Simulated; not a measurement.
CdSiN2 at 3 levels of theory: results, times and hardware

The system is a crystal of composition CdSiN2. A run at the r²SCAN level (8 atoms, 8×4×6 k mesh) needed 25 s, on 2 threads of an Arm Neoverse V2.

Cell: 8 atoms, space group Pmn2_1, edges of 3.080, 6.434 and 4.782 Å, angles of 90°, 11.85 Å³ per atom. Single points with forces, stress and bands on a path, run with an electronic-structure code. Settings: an 8×4×6 k mesh; no spin polarisation. Hardware for each run: 2 threads of an Arm Neoverse V2.

Method  Basis        Gap (eV)  Pressure (GPa)  Largest force (eV/Å)  Wall time
PBE     PAW, 420 eV  0.37      4.7             0.235                 11 s
r²SCAN  PAW, 500 eV  0.69      0.0             0.002                 25 s

No cost ratio is given, since the runs differ in settings.

Starting cell: 8 atoms, space group Pmn2_1, edges of 3.078, 6.348 and 4.829 Å, angles of 90°, 11.79 Å³ per atom. Relaxation of cell and atoms, computed with an electronic-structure code. Settings: plane waves to 500 eV with PAW; an 8×4×6 k mesh; no spin polarisation. r²SCAN+rVV10 took 81 s on 4 threads of an Arm Neoverse V2. Result: relaxed volume 11.76 Å³/atom, gap 0.69 eV.

The r²SCAN run was launched with:
    dft run input.yaml --threads 2 --pin off --max-ram 3686MiB --backend cpu --events-out ev --progress --plain --runs-dir out

Each time is the wall time of a single run on a host shared with other jobs, which makes it rough. The program was a development build of December 2026, and later builds may differ in speed. Gaps are read on the k mesh, which can miss the band edges. The results hold for the settings shown, and need not be converged.
